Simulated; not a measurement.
# Timings for Ir2Al3: PBEsol and r²SCAN

The system is a crystal of composition Ir2Al3. A relaxation of cell and atoms at the r²SCAN level (5 atoms, 10×10×10 k mesh) finished in 3.3 min, on 1 thread of an Intel Xeon at 2.5 GHz (Skylake/Cascade Lake).

Starting cell: 5 atoms, space group I4/mmm, edges of 7.385 Å, angles of 156.2°, 156.2° and 33.9°, 13.11 Å³ per atom. Relaxation of cell and atoms, computed with an electronic-structure code. Settings: plane waves to 500 eV with PAW; a 10×10×10 k mesh; no spin polarisation. r²SCAN took 3.3 min on 1 thread of an Intel Xeon at 2.5 GHz (Skylake/Cascade Lake). Result: relaxed volume 13.89 Å³/atom, no gap.

Starting cell: 5 atoms, space group I4/mmm, edges of 7.373 Å, angles of 156.2°, 156.2° and 33.9°, 13.05 Å³ per atom. Relaxation of cell and atoms, computed with an electronic-structure code. Settings: plane waves to 420 eV with PAW; a 10×10×10 k mesh; no spin polarisation. PBEsol took 21 s on 1 thread of an AMD EPYC 9R14 (Zen 4). Result: relaxed volume 13.85 Å³/atom, no gap.

The r²SCAN run was launched with `dft run input.yaml --threads 1 --pin off --max-ram 2560MiB --backend cpu --events-out ev --progress --plain --runs-dir out`.

Each time is the wall time of a single run on a shared host, where other jobs can slow it. The times of the program are those of a development build of December 2026. Results belong to these settings; their convergence is not shown here.
